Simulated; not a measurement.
# Timings for Cs3LiCl4: PBEsol and r²SCAN

The system is a crystal of composition Cs3LiCl4. A relaxation of cell and atoms at the r²SCAN+rVV10 level (8 atoms, 4×4×4 k mesh) needed 1.8 min, on 4 threads of an Arm Neoverse V1.

Starting cell: 8 atoms, space group I-42m, edges of 7.116 Å, angles of 111.2°, 111.2° and 106.1°, 34.59 Å³ per atom. Relaxation of cell and atoms, computed with an electronic-structure code. Settings: plane waves to 500 eV with PAW; a 4×4×4 k mesh; no spin polarisation. r²SCAN+rVV10 took 1.8 min on 4 threads of an Arm Neoverse V1. Result: relaxed volume 33.69 Å³/atom, gap 4.93 eV.

Starting cell: 8 atoms, space group P1, edges of 7.159, 7.219 and 7.171 Å, angles of 111.7°, 110.9° and 106.4°, 35.33 Å³ per atom. Relaxation of cell and atoms, run with an electronic-structure code. Settings: plane waves to 420 eV with PAW; a 4×4×4 k mesh; no spin polarisation. PBEsol took 2.1 min on 4 threads of an Arm Neoverse V1. Result: relaxed volume 32.80 Å³/atom, gap 4.58 eV.

The r²SCAN+rVV10 run was launched with `dft run input.yaml --threads 4 --pin off --max-ram 4608MiB --backend cpu --events-out ev --progress --plain --runs-dir out`.

Each time is the wall time of a single run on a host shared with other jobs, which makes it rough. The times of the program are those of a development build of December 2026. Gaps are read on the k mesh, which can miss the band edges. The results hold for the settings shown, and need not be converged.
